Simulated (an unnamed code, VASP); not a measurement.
# Timings for Mg3PN: PBE, HSE06 and more

The system is a crystal of composition Mg3PN. A run at the HSE06 level (5 atoms, 4×4×4 k mesh) finished in 8.2 s in the unnamed code, on one NVIDIA H100 GPU and 2 threads of an AMD EPYC 7R13 (Zen 3).

Cell: 5 atoms, space group Pm-3m, edges of 4.152 Å, angles of 90°, 14.31 Å³ per atom. Single points with forces, stress and bands on a path, run with the unnamed code. Settings: no spin polarisation.

| Method | Basis | k mesh | Gap (eV) | Pressure (GPa) | Wall time | Hardware | Notes |
| --- | --- | --- | --- | --- | --- | --- | --- |
| PBE | PAW, 420 eV | 6×6×6 | 1.76 | 2.2 | 1.5 s | 2 threads, AMD EPYC 7R13 (Zen 3) |  |
| r²SCAN | PAW, 500 eV | 6×6×6 | 2.20 | 0.0 | 2.5 s | 2 threads, AMD EPYC 7R13 (Zen 3) | also fields on a grid |
| HSE06 | PAW, 420 eV | 4×4×4 | 2.51 | −0.2 | 8.2 s | 1 × NVIDIA H100 + 2 threads, AMD EPYC 7R13 (Zen 3) |  |
| PBE0 | PAW, 420 eV | 4×4×4 | 3.19 | −0.3 | 9.3 s | 1 × NVIDIA H100 + 2 threads, AMD EPYC 7R13 (Zen 3) |  |

No ratio to PBE is drawn for r²SCAN, HSE06 or PBE0, since the runs differ in hardware or settings.

Starting cell: 5 atoms, space group Pm-3m, edges of 4.183 Å, angles of 90°, 14.64 Å³ per atom. Relaxations of cell and atoms, run with VASP 6.6.1. Settings: plane waves to 600 eV with PAW (Mg, N, P); a 6×6×6 k mesh; no spin polarisation. Each one ran with 1 MPI rank on an Intel Xeon Platinum 8481C (Sapphire Rapids).

| Method | Relaxed volume (Å³/atom) | Gap (eV) |
| --- | --- | --- |
| LDA | 13.76 | 1.66 |
| r²SCAN | 14.25 | 2.19 |

The cell relaxes to 14.25 Å³ per atom with r²SCAN, against 13.76 with LDA. r²SCAN includes a first step with PBE.

Each step of the r²SCAN (VASP) run was launched with `mpirun -np 1 vasp_std > vasp.out`.

Each time is the wall time of a single run on a shared host, where other jobs can slow it. Other jobs may have used the GPU too. The times of the unnamed code are those of a development build of December 2026. Gaps are read on the k mesh, which can miss the band edges. The results hold for the settings shown, and need not be converged.
